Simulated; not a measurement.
# C5H2N2OS: results and run times by method

C5H2N2OS (SMILES N#Cc1nc(C=O)cs1) has 11 atoms, and is taken here as neutral and with spin multiplicity 1. A run at the CCSD(T)/def2-SVP level (140 basis functions) finished in 59 s, on 2 threads of an Arm Neoverse V2. Every run below took under a minute.

Neighbour distances include: C–S 1.71 to 1.76 Å, C–O 1.21 Å, C–N 1.16 to 1.37 Å, C–C 1.38 to 1.49 Å. Single points, run with an electronic-structure code. Hardware for each run: 2 threads of an Arm Neoverse V2.
- MP2 (def2-TZVPP, 318 functions; 13 frozen orbitals): 20 s; energy −773.45478 hartree, correlation energy −1.54895 hartree
- CCSD(T) (def2-SVP, 140 functions; 13 frozen orbitals): 59 s; energy −772.67536 hartree, correlation energy −1.34255 hartree

No cost ratio is given, since the runs differ in settings.

Another geometry was used too. Neighbour distances include: C–S 1.70 to 1.77 Å, C–O 1.20 Å, C–N 1.15 to 1.35 Å, C–C 1.38 to 1.46 Å. Single point, run with an electronic-structure code. Settings: def2-SVP (140 functions); no search from other starts. r²SCAN-D4 took 3.3 s on 2 threads of an Arm Neoverse V2. Result: energy −773.97794 hartree, HOMO–LUMO gap 3.17 eV.

The CCSD(T)/def2-SVP run was launched with `dft run input.yaml --threads 2 --pin off --max-ram 5220MiB --events-out events.jsonl --progress --plain --runs-dir runs`.

Each time is the wall time of a single run on a shared host, where other jobs can slow it. The times of the program are those of a development build of December 2026. Unless noted, its times include a search for a lower state from other starts. The results hold for the settings shown, and need not be converged.
